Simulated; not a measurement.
# Timings for B2Cl2F4: HF and r²SCAN

B2Cl2F4 has 8 atoms, and is taken here as neutral and with spin multiplicity 1. A run at the r²SCAN-D4/def2-SVP level (120 basis functions) needed 3.3 s, on 2 threads of an Arm Neoverse V2. Every run below took under ten seconds.

Neighbour distances: B–Cl 1.71 to 1.95 Å, B–F 1.32 to 1.34 Å, B–B 1.81 Å. No bond of normal length joins B2Cl2F3 and F, which come within 2.01 Å. Single points, run with an electronic-structure code. Each one ran with 2 threads of an Arm Neoverse V2.
- r²SCAN-D4 (def2-SVP, 120 functions; no search from other starts): 3.3 s; energy −1368.67540 hartree, HOMO–LUMO gap 1.79 eV
- HF (STO-3G, 48 functions): 0.40 s; energy −1349.99979 hartree

No ratio is drawn from the two times, since the runs differ in settings.

The r²SCAN-D4/def2-SVP run was launched with `dft run input.yaml --threads 2 --pin off --max-ram 5220MiB --events-out events.jsonl --progress --plain --runs-dir runs`.

Each time is the wall time of a single run on a host shared with other jobs, which makes it rough. The times of the program are those of a development build of December 2026. Unless noted, its times include a search for a lower state from other starts. The results hold for the settings shown, and need not be converged.
